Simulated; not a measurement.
# BPH5OCl: results and run times by method

BPH5OCl has 9 atoms, and is taken here as neutral and with spin multiplicity 1. A geometry optimisation at the r²SCANh-D4/6-31G* level (78 basis functions) finished in 33 s, on 2 threads of an Intel Xeon Platinum 8375C (Ice Lake). Every run below took under five minutes.

Neighbour distances at the start include: B–Cl 1.79 Å, B–P 1.91 Å, B–O 1.35 Å, P–H 1.42 Å. No bond of normal length joins BPH3OCl and H2, which come within 2.40 Å. Geometry optimisation, computed with an electronic-structure code. Settings: 6-31G* (78 functions). r²SCANh-D4 took 33 s on 2 threads of an Intel Xeon Platinum 8375C (Ice Lake). Result: energy −904.53295 hartree, dipole 1.71 D.

Neighbour distances at the start include: B–Cl 1.79 Å, B–P 1.92 Å, B–O 1.35 Å, P–H 1.42 to 1.43 Å. No bond of normal length joins BPH3OCl and H2, which come within 2.40 Å. Geometry optimisation, run with an electronic-structure code. Settings: def2-SVP (89 functions). r²SCAN-D4 took 65 s on 2 threads of an Arm Neoverse V2. Result: energy −904.26180 hartree, dipole 1.73 D.

The r²SCANh-D4/6-31G* run was launched with `dft run input.yaml --threads 2 --pin off --max-ram 3072MiB --backend cpu --events-out ev --progress --plain --runs-dir out`.

Times are wall-clock times, each measured once on a shared host, where other jobs can slow it. The times of the program are those of a development build of December 2026. Unless noted, its times include a search for a lower state from other starts. The results hold for the settings shown, and need not be converged.
